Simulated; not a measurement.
How long does CCSD(T) take for GeSiH3ClF?

GeSiH3ClF (SMILES [F][Ge+]([SiH3])[Cl]) has 7 atoms, and is taken here with a charge of +1 and with spin multiplicity 1. A run at the CCSD(T)/def2-SVP level (97 basis functions) needed 26 s, on 1 thread of an AMD EPYC (Zen 3). Every run below took under a minute.

Neighbour distances: Ge–Cl 2.07 Å, Ge–Si 2.45 Å, Ge–F 1.73 Å, Si–H 1.48 Å. Single points, run with an electronic-structure code. Each run used 1 thread of an AMD EPYC (Zen 3).

Method   Basis                       Energy (hartree)  Correlation energy (hartree)  Wall time  Notes
MP2      def2-TZVPP (205 functions)  −2925.63250       −0.78283                      20 s       20 frozen orbitals
CCSD(T)  def2-SVP (97 functions)     −2924.86030       −0.67386                      26 s       20 frozen orbitals

No ratio is drawn from the two times, since the runs differ in settings.

The CCSD(T)/def2-SVP run was launched with:
    dft run input.yaml --threads 1 --pin off --max-ram 2610MiB --events-out events.jsonl --progress --plain --runs-dir runs

Each time is the wall time of a single run on a shared host, where other jobs can slow it. The program was a development build of December 2026, and later builds may differ in speed. Unless noted, its times include a search for a lower state from other starts. Results belong to these settings; their convergence is not shown here.
